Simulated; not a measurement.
# C3H9Cl2Nb: results and run times by method

C3H9Cl2Nb has 15 atoms, and is taken here with a charge of −1 and with spin multiplicity 2. A run at the B3LYP-D4/def2-TZVPD level (324 basis functions) took 18 s, on one NVIDIA H100 GPU and 2 threads of an AMD EPYC 7R13 (Zen 3), building on an earlier run.

Neighbour distances: Nb–Cl 2.33 to 2.34 Å, Nb–C 2.14 Å, C–H 1.10 to 1.11 Å. Single points, run with an electronic-structure code. Settings: def2-TZVPD (324 functions); unrestricted; no search from other starts; core potential. Each run used one NVIDIA H100 GPU and 2 threads of an AMD EPYC 7R13 (Zen 3).
- PBE-D4 (started from an earlier run): 16 s; energy −1096.83847 hartree
- B3LYP-D4 (started from an earlier run): 18 s; energy −1097.43966 hartree
- PBE0-D4: 18 s; energy −1096.89951 hartree

No ratio to PBE-D4 is drawn for B3LYP-D4 or PBE0-D4, because of different settings or a start from an earlier run. The highest filled level lies above zero in at least one run, where the extra charge is then held only by the finite basis.

The B3LYP-D4 run was launched with `dft run in.yaml --threads 2 --pin off --events-out ev --progress --plain --max-ram 32768MiB --backend cuda --devices 0, --max-vram 18GiB`.

Each time is the wall time of a single run on a host shared with other jobs, which makes it rough. Other jobs may have used the GPU too. The times of the program are those of a development build of December 2026. The results hold for the settings shown, and need not be converged.
